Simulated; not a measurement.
# Timings for C3H8SSeSi: r²SCAN, CCSD(T) and more

C3H8SSeSi (SMILES [SiH3][Se]C1CSC1) has 14 atoms, and is taken here as neutral and with spin multiplicity 1. A run at the CCSD(T)/def2-SVP level (150 basis functions) needed 36 s, on 4 threads of an Arm Neoverse V1. Every run below took under a minute.

Neighbour distances include: Si–Se 2.30 Å, C–Se 1.98 Å, C–S 1.85 Å, C–C 1.54 Å. Single points, computed with an electronic-structure code. Each run used 4 threads of an Arm Neoverse V1.

| Method | Basis | Energy (hartree) | Correlation energy (hartree) | Wall time | Notes |
| --- | --- | --- | --- | --- | --- |
| MP2 | def2-TZVPP (337 functions) | −3205.70547 | −1.08782 | 12 s | 22 frozen orbitals |
| CCSD(T) | def2-SVP (150 functions) | −3204.93298 | −0.98426 | 36 s | 22 frozen orbitals |

No cost ratio is given, since the runs differ in settings.

Another geometry was used too. Neighbour distances include: Si–Se 2.29 Å, C–Se 1.98 Å, C–S 1.83 Å, C–C 1.52 Å. Single point, run with an electronic-structure code. Settings: def2-SVP (150 functions); no search from other starts. r²SCAN-D4 took 2.5 s on 4 threads of an Arm Neoverse V1. Result: energy −3207.63256 hartree.

The CCSD(T)/def2-SVP run was launched with `dft run input.yaml --threads 4 --pin off --max-ram 7830MiB --events-out events.jsonl --progress --plain --runs-dir runs`.

Times are wall-clock times, each measured once on a shared host, where other jobs can slow it. The times of the program are those of a development build of December 2026. Unless noted, its times include a search for a lower state from other starts. Results belong to these settings; their convergence is not shown here.
